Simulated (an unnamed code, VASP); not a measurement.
# The cost of calculations on InGa5N6

The system is an interface cell of composition InGa5N6. A run at the HSE06 level (12 atoms, 4×4×1 k mesh) took 45 min in VASP, with 1 MPI rank on an Intel Xeon (Emerald Rapids).

Cell: 12 atoms, edges of 3.181, 3.181 and 14.022 Å, angles of 90°. Single points with forces and stress, computed with VASP 6.6.1. Settings: plane waves to 520 eV with PAW (Ga_d, In_d, N); no spin polarisation. Each run used 1 MPI rank on an Intel Xeon (Emerald Rapids).
- PBEsol (6×6×1 mesh): 82 s; gap 1.08 eV, largest force 0.037 eV/Å
- HSE06 (4×4×1 mesh; PRECFOCK = Fast): 45 min; gap 2.31 eV, largest force 0.085 eV/Å

No cost ratio is given, since the runs differ in settings. The time of HSE06 includes a first step with PBE, which took 54 s.

The cell is the same as above. Single point with forces, populations and analysis of states, run with the unnamed code. Settings: plane waves to 420 eV with PAW; a 4×4×1 k mesh; no spin polarisation. HSE06 result: gap 2.30 eV, largest force 0.126 eV/Å.

Each step of the HSE06 (VASP) run was launched with `mpirun -np 1 vasp_std > vasp.out`.

Each time is the wall time of a single run on a shared host, where other jobs can slow it. Gaps lie between the cell's highest filled and lowest empty level on the k mesh. Results belong to these settings; their convergence is not shown here.
